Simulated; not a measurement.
# The cost of calculations on Sn3Si2

Sn3Si2 has 5 atoms, and is taken here as neutral and with spin multiplicity 3, which need not be its ground state. A run at the CCSD(T)/def2-SVP level (114 basis functions) finished in 22 s, on 4 threads of an Arm Neoverse V2, building on an earlier run. Every run below took under a minute.

Neighbour distances: Sn–Sn 2.97 to 3.40 Å, Sn–Si 2.56 to 2.93 Å, Si–Si 2.29 Å. Single points, computed with an electronic-structure code. Settings: unrestricted; no search from other starts. Each run used 4 threads of an Arm Neoverse V2.

| Method | Basis | Energy (hartree) | Correlation energy (hartree) | Wall time | Notes |
| --- | --- | --- | --- | --- | --- |
| PBE-D4 | def2-TZVP (224 functions) | −1221.71562 | – | 6.0 s | core potential; started from an earlier run |
| r²SCAN-D4 | def2-TZVP (224 functions) | −1222.17547 | – | 17 s | core potential; started from an earlier run |
| HF | STO-3G (99 functions) | −18461.02831 | – | 6.0 s |  |
| CAM-B3LYP-D4 | def2-TZVP (224 functions) | −1221.90436 | – | 21 s | core potential; started from an earlier run |
| HSE06-D4 | def2-TZVP (224 functions) | −1221.75719 | – | 15 s | core potential; started from an earlier run |
| PBE0-D4 | def2-TZVP (224 functions) | −1221.77253 | – | 15 s | core potential; started from an earlier run |
| MP2 | def2-TZVP (224 functions) | −1219.12869 | −1.17212 | 14 s | 22 frozen orbitals; core potential; started from an earlier run |
| CCSD(T) | def2-SVP (114 functions) | −1218.26880 | −0.53131 | 22 s | 22 frozen orbitals; core potential; started from an earlier run |

No ratio to PBE-D4/def2-TZVP is drawn for the higher levels, because of different settings or a start from an earlier run. ⟨S²⟩ of the unrestricted determinant reaches 2.17, against 2.00 for a pure spin state.

The CCSD(T)/def2-SVP run was launched with `dft run in.yaml --threads 4 --pin off --events-out ev --progress --plain --max-ram 4787MiB`.

Each time is the wall time of a single run on a host shared with other jobs, which makes it rough. The times of the program are those of a development build of December 2026. Results belong to these settings; their convergence is not shown here.
